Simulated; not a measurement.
# The cost of calculations on MgCd16Si15P32

The system is a supercell of composition MgCd16Si15P32 with a charge of −2 per cell. A run at the HSE06 level (64 atoms, 1×1×1 shifted k mesh) took 20 s, on one NVIDIA GB200 GPU and 8 threads of an Arm Neoverse V2. Every run below took under a minute.

Cell: 64 atoms, edges of 11.289, 11.289 and 10.501 Å, angles of 90°, 20.91 Å³ per atom. Single point with forces, populations and analysis of states, run with an electronic-structure code. Settings: plane waves to 420 eV with PAW; a 1×1×1 shifted k mesh; no spin polarisation; symmetry off. HSE06 took 20 s on one NVIDIA GB200 GPU and 8 threads of an Arm Neoverse V2. Result: gap 2.41 eV, largest force 0.259 eV/Å.

Starting cell: 64 atoms, edges of 11.289, 11.289 and 10.501 Å, angles of 90°, 20.91 Å³ per atom. Its atoms' positions may differ from those above. Relaxation of the atoms, computed with an electronic-structure code. Further output: populations. Settings: plane waves to 420 eV with PAW; a 1×1×1 shifted k mesh; no spin polarisation; symmetry off. PBEsol took 5.2 s on one NVIDIA GB200 GPU and 8 threads of an Arm Neoverse V2. Result: gap 1.61 eV.

The HSE06 run was launched with `dft run in.yaml --threads 8 --pin off --max-ram 118750MiB --runs-dir r --events-out ev --progress --plain --backend cuda --devices 0, --max-vram 170GiB`.

Times are wall-clock times, each measured once on a shared host, where other jobs can slow it. Other jobs may have used the GPU too. The times of the program are those of a development build of December 2026. Gaps lie between the cell's highest filled and lowest empty level on the k mesh. Results belong to these settings; their convergence is not shown here.
